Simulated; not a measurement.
CHFO2: results and run times by method

CHFO2 (SMILES F.O=C=O) has 5 atoms, and is taken here as neutral and with spin multiplicity 1. A run at the CCSD(T)/def2-TZVPPD level (174 basis functions) needed 34 s, on 2 threads of an Arm Neoverse V2.

Neighbour distances: C–O 1.15 to 1.16 Å, F–H 0.92 Å. No bond of normal length joins HF and CO2, which come within 1.93 Å. Single points, run with an electronic-structure code. Each run used 2 threads of an Arm Neoverse V2.

Method     Basis                        Energy (hartree)  Correlation energy (hartree)  HOMO–LUMO gap (eV)  Wall time  Notes
PBE-D4     def2-TZVPPD (174 functions)  −288.88207        –                             –                   1.3 s
revPBE-D4  def2-TZVPPD (174 functions)  −289.09262        –                             –                   1.2 s
B97M-V     def2-TZVPPD (174 functions)  −289.08564        –                             –                   3.8 s
r²SCAN-D4  def2-TZVPPD (174 functions)  −289.03397        –                             –                   2.4 s
HSE06-D4   def2-TZVPPD (174 functions)  −288.85696        –                             –                   1.4 s
PBE0-D4    def2-TZVPPD (174 functions)  −288.86931        –                             10.71               1.2 s
ωB97M-V    def2-TZVPPD (174 functions)  −289.09253        –                             –                   4.2 s
B2PLYP     def2-TZVPPD (174 functions)  −288.99747        –                             –                   2.6 s      4 frozen orbitals
MP2        def2-QZVPPD (294 functions)  −288.74121        −0.94256                      –                   6.0 s      4 frozen orbitals
CCSD(T)    def2-TZVPPD (174 functions)  −288.69022        −0.90324                      –                   34 s       4 frozen orbitals

On like hardware and at like settings, ωB97M-V/def2-TZVPPD took about 3.2 times as long as PBE-D4/def2-TZVPPD, B2PLYP/def2-TZVPPD about 2.0 times and CCSD(T)/def2-TZVPPD about 26 times. No ratio to PBE-D4/def2-TZVPPD is drawn for MP2/def2-QZVPPD, since the runs differ in settings.

The CCSD(T)/def2-TZVPPD run was launched with:
    dft run in.yaml --threads 2 --pin off --events-out ev --progress --plain --max-ram 5222MiB

Times are wall-clock times, each measured once on a shared host, where other jobs can slow it. The times of the program are those of a development build of December 2026. Unless noted, its times include a search for a lower state from other starts. Results belong to these settings; their convergence is not shown here.
